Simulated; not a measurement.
Timings for Ge2O: PBE, CCSD(T) and more

Ge2O has 3 atoms, and is taken here with a charge of +1 and with spin multiplicity 2. A run at the CCSD(T)/def2-TZVPP level (127 basis functions) finished in 16 s, on 4 threads of an Arm Neoverse V2, building on an earlier run. Every run below took under a minute.

Neighbour distances: Ge–O 1.76 Å. Single points, computed with an electronic-structure code. Settings: unrestricted; no search from other starts. Each run used 4 threads of an Arm Neoverse V2.

Method      Basis                       Energy (hartree)  Correlation energy (hartree)  Wall time  Notes
LDA         def2-TZVP (127 functions)   −4222.16881       –                             1.4 s      started from an earlier run
PBE-D4      def2-TZVP (127 functions)   −4228.31758       –                             2.8 s      started from an earlier run
r²SCAN-D4   def2-TZVP (127 functions)   −4228.94876       –                             34 s       started from an earlier run
HF          6-31G (63 functions)        −4224.69060       –                             1.1 s
BHLYP-D4    def2-TZVP (127 functions)   −4228.93935       –                             11 s       started from an earlier run
r²SCAN0-D4  def2-TZVP (127 functions)   −4228.88963       –                             49 s       started from an earlier run
ωB97X-V     def2-TZVP (127 functions)   −4228.58214       –                             28 s       started from an earlier run
PBE-QIDH    def2-TZVP (127 functions)   −4227.71408       –                             12 s       19 frozen orbitals; started from an earlier run
MP2         def2-TZVP (127 functions)   −4226.03825       −0.63785                      2.9 s      19 frozen orbitals; started from an earlier run
RPA@PBE     def2-TZVP (127 functions)   −4226.31731       −0.97963                      3.9 s      19 frozen orbitals; started from an earlier run
CCSD(T)     def2-TZVPP (127 functions)  −4226.06916       −0.66876                      16 s       19 frozen orbitals; started from an earlier run

No ratio to PBE-D4/def2-TZVP is drawn for the higher levels, because of different settings or a start from an earlier run.

The CCSD(T)/def2-TZVPP run was launched with:
    dft run in.yaml --threads 4 --pin off --events-out ev --progress --plain --max-ram 3916MiB

Times are wall-clock times, each measured once on a host shared with other jobs, which makes it rough. The times of the program are those of a development build of December 2026. Results belong to these settings; their convergence is not shown here.
